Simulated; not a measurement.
# Si3H2O6 at 3 levels of theory: results, times and hardware

Si3H2O6 has 11 atoms, and is taken here with a charge of +1 and with spin multiplicity 2. A geometry optimisation at the PBE0-D4/def2-TZVP level (309 basis functions) finished in 2.9 min, on 4 threads of an Arm Neoverse V1. Every run below took under five minutes.

Neighbour distances at the start: Si–Si 2.51 to 2.53 Å, Si–O 1.60 to 1.87 Å, O–H 0.98 Å. Geometry optimisations, computed with an electronic-structure code. Settings: unrestricted.
- PBE-D4 (def2-SVP, 148 functions): 18 s on 4 threads of an Arm Neoverse V2; energy −1319.58806 hartree
- HF (6-31G*, 151 functions): 29 s on 4 threads of an Arm Neoverse V2; energy −1317.22198 hartree
- PBE0-D4 (def2-TZVP, 309 functions): 2.9 min on 4 threads of an Arm Neoverse V1; energy −1320.56363 hartree

No ratio to PBE-D4/def2-SVP is drawn for PBE0-D4/def2-TZVP, since the runs differ in hardware and settings.

The PBE0-D4/def2-TZVP run was launched with `dft run input.yaml --threads 4 --pin off --max-ram 10240MiB --backend cpu --events-out ev --progress --plain --runs-dir out`.

Each time is the wall time of a single run on a host shared with other jobs, which makes it rough. The times of the program are those of a development build of December 2026. Unless noted, its times include a search for a lower state from other starts. The results hold for the settings shown, and need not be converged.
